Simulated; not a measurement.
# Timings for Ti3Cl3: PBE and PBE0

Ti3Cl3 has 6 atoms, and is taken here with a charge of +1 and with spin multiplicity 1. A run at the PBE0-D4/def2-TZVP level (246 basis functions) finished in 13 s, on 4 threads of an Arm Neoverse V2, building on an earlier run.

Neighbour distances: Ti–Ti 2.50 to 2.51 Å, Ti–Cl 2.30 to 2.42 Å. Single points, computed with an electronic-structure code. Settings: def2-TZVP (246 functions); no search from other starts; started from an earlier run. Hardware for each run: 4 threads of an Arm Neoverse V2.
- PBE-D4: 5.0 s; energy −3927.77686 hartree, HOMO–LUMO gap 0.33 eV
- PBE0-D4: 13 s; energy −3927.86799 hartree, HOMO–LUMO gap 2.20 eV

No cost ratio is given, because of a start from an earlier run.

The PBE0-D4 run was launched with `dft run in.yaml --threads 4 --pin off --events-out ev --progress --plain --max-ram 4787MiB`.

Times are wall-clock times, each measured once on a shared host, where other jobs can slow it. The program was a development build of December 2026, and later builds may differ in speed. Results belong to these settings; their convergence is not shown here.
